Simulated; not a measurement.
# Timings for Rb5H4: PBE, CCSD(T) and more

Rb5H4 has 9 atoms, and is taken here as neutral and with spin multiplicity 2. A run at the CCSD(T)/def2-SVP level (140 basis functions) took 4.2 min, on 4 threads of an Arm Neoverse V1, building on an earlier run. Every run below took under five minutes.

Neighbour distances: Rb–Rb 4.93 to 5.12 Å, Rb–H 2.60 to 2.63 Å. Single points, run with an electronic-structure code. Settings: unrestricted; no search from other starts. Each run used 4 threads of an Arm Neoverse V1.

| Method | Basis | Energy (hartree) | Correlation energy (hartree) | Dipole (D) | Wall time | Notes |
| --- | --- | --- | --- | --- | --- | --- |
| PBE-D4 | def2-TZVP (189 functions) | −122.80281 | – | 1.78 | 8.5 s | core potential; started from an earlier run; also forces |
| r²SCAN-D4 | def2-TZVP (189 functions) | −122.87992 | – | – | 19 s | core potential; started from an earlier run |
| HF | STO-3G (114 functions) | −14540.23578 | – | – | 3.7 s |  |
| HSE06-D4 | def2-TZVP (189 functions) | −122.79566 | – | – | 10 s | core potential; started from an earlier run |
| PBE0-D4 | def2-TZVP (189 functions) | −122.80537 | – | – | 9.0 s | core potential; started from an earlier run |
| ωB97X-V | def2-TZVP (189 functions) | −122.78307 | – | – | 35 s | core potential; started from an earlier run |
| MP2 | def2-TZVP (189 functions) | −121.68536 | −0.40987 | – | 4.8 s | no frozen orbitals; core potential; started from an earlier run |
| CCSD(T) | def2-SVP (140 functions) | −121.66116 | −0.39324 | – | 4.2 min | no frozen orbitals; core potential; started from an earlier run |

No ratio to PBE-D4/def2-TZVP is drawn for the higher levels, since the runs differ in settings.

The CCSD(T)/def2-SVP run was launched with `dft run in.yaml --threads 4 --pin off --events-out ev --progress --plain --max-ram 4787MiB`.

Times are wall-clock times, each measured once on a shared host, where other jobs can slow it. The times of the program are those of a development build of December 2026. The results hold for the settings shown, and need not be converged.
